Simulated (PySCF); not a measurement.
# The cost of calculations on C6H14NP

C6H14NP (SMILES CC1CCP1N(C)C) has 22 atoms, and is taken here as neutral and with spin multiplicity 1. An NMR calculation at the B3LYP/pcSseg-1 level (213 basis functions) took 30 s in PySCF, on 1 thread of an AMD EPYC 7R13 (Zen 3). Every run below took under a minute.

Neighbour distances include: P–N 1.76 Å, C–P 1.87 to 1.88 Å, C–N 1.44 Å, C–C 1.51 to 1.54 Å. NMR calculations, run with PySCF 2.14.0 (with in-house routines). Settings: pcSseg-1 (213 functions); density fitting. Each one ran with 1 thread of an AMD EPYC 7R13 (Zen 3).
- B3LYP: 30 s; mean C shielding 146.7 ppm, mean H shielding 29.55 ppm, HOMO–LUMO gap 5.84 eV
- PBE0 (continuum solvent, water): 30 s; mean C shielding 153.2 ppm, mean H shielding 29.36 ppm, HOMO–LUMO gap 6.33 eV

No cost ratio is given, since the runs differ in settings.

Times are wall-clock times, each measured once on a host shared with other jobs, which makes it rough. The results hold for the settings shown, and need not be converged.
